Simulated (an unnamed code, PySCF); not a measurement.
Timings for C2H12SSi3: r²SCAN and more

C2H12SSi3 (SMILES CS[SiH2]C([SiH3])[SiH3]) has 18 atoms, and is taken here as neutral and with spin multiplicity 1.

Neighbour distances include: Si–S 2.15 Å, C–S 1.82 Å, Si–C 1.89 to 1.91 Å, Si–H 1.46 to 1.47 Å. Single points, computed with the unnamed code. Each one ran with 4 threads of an Arm Neoverse V1.

Method     Basis                     Energy (hartree)  Wall time  Notes
r²SCAN-D4  def2-SVP (160 functions)  −1349.51128       2.5 s      no search from other starts
HF         STO-3G (58 functions)     −1331.84571       0.26 s

No ratio is drawn from the two times, since the runs differ in settings.

Another geometry was used too. Neighbour distances include: Si–S 2.14 Å, C–S 1.82 Å, Si–C 1.87 to 1.89 Å, Si–H 1.49 to 1.50 Å. NMR calculation, run with PySCF 2.14.0 (with in-house routines). Settings: pcSseg-1 (190 functions); density fitting; B3LYP. Result: mean C shielding 182.2 ppm, mean H shielding 28.20 ppm, HOMO–LUMO gap 6.38 eV.

The r²SCAN-D4/def2-SVP run was launched with:
    dft run input.yaml --threads 4 --pin off --max-ram 7830MiB --events-out events.jsonl --progress --plain --runs-dir runs

Times are wall-clock times, each measured once on a shared host, where other jobs can slow it. The times of the unnamed code are those of a development build of December 2026. Unless noted, its times include a search for a lower state from other starts. The results hold for the settings shown, and need not be converged.
